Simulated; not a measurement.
# What HF and r²SCAN cost for AlSiH2ClF

AlSiH2ClF (SMILES [F][AlH][SiH]Cl) has 6 atoms, and is taken here as neutral and with spin multiplicity 2. A run at the r²SCAN-D4/def2-SVP level (78 basis functions) needed 2.5 s, on 1 thread of an Intel Xeon 6975P-C (Granite Rapids). Every run below took under ten seconds.

Neighbour distances include: Si–Cl 2.06 Å, Al–Si 2.40 Å, Al–F 1.65 Å, Si–H 1.49 Å. Single points, run with an electronic-structure code. Settings: unrestricted. Each one ran with 1 thread of an Intel Xeon 6975P-C (Granite Rapids).
- r²SCAN-D4 (def2-SVP, 78 functions; no search from other starts): 2.5 s; energy −1092.72013 hartree
- HF (STO-3G, 34 functions): 0.28 s; energy −1078.45751 hartree

No cost ratio is given, since the runs differ in settings.

The r²SCAN-D4/def2-SVP run was launched with `dft run input.yaml --threads 1 --pin off --max-ram 2610MiB --events-out events.jsonl --progress --plain --runs-dir runs`.

Times are wall-clock times, each measured once on a host shared with other jobs, which makes it rough. The program was a development build of December 2026, and later builds may differ in speed. Unless noted, its times include a search for a lower state from other starts. The results hold for the settings shown, and need not be converged.
